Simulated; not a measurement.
# Timings for Si2H2O2Cl: HF and r²SCAN

Si2H2O2Cl (SMILES [O][SiH2]O[Si]Cl) has 7 atoms, and is taken here as neutral and with spin multiplicity 2. A run at the r²SCAN-D4/def2-SVP level (92 basis functions) finished in 4.5 s, on 2 threads of an Arm Neoverse V2. Every run below took under ten seconds.

Neighbour distances: Si–Cl 1.98 Å, Si–O 1.52 to 1.94 Å, Si–H 1.46 Å. Single points, computed with an electronic-structure code. Settings: unrestricted. Each one ran with 2 threads of an Arm Neoverse V2.

| Method | Basis | Energy (hartree) | Wall time | Notes |
| --- | --- | --- | --- | --- |
| r²SCAN-D4 | def2-SVP (92 functions) | −1190.25795 | 4.5 s | no search from other starts |
| HF | STO-3G (39 functions) | −1174.58891 | 1.4 s |  |

No ratio is drawn from the two times, since the runs differ in settings.

The r²SCAN-D4/def2-SVP run was launched with `dft run input.yaml --threads 2 --pin off --max-ram 4350MiB --events-out events.jsonl --progress --plain --runs-dir runs`.

Times are wall-clock times, each measured once on a shared host, where other jobs can slow it. The program was a development build of December 2026, and later builds may differ in speed. Unless noted, its times include a search for a lower state from other starts. Results belong to these settings; their convergence is not shown here.
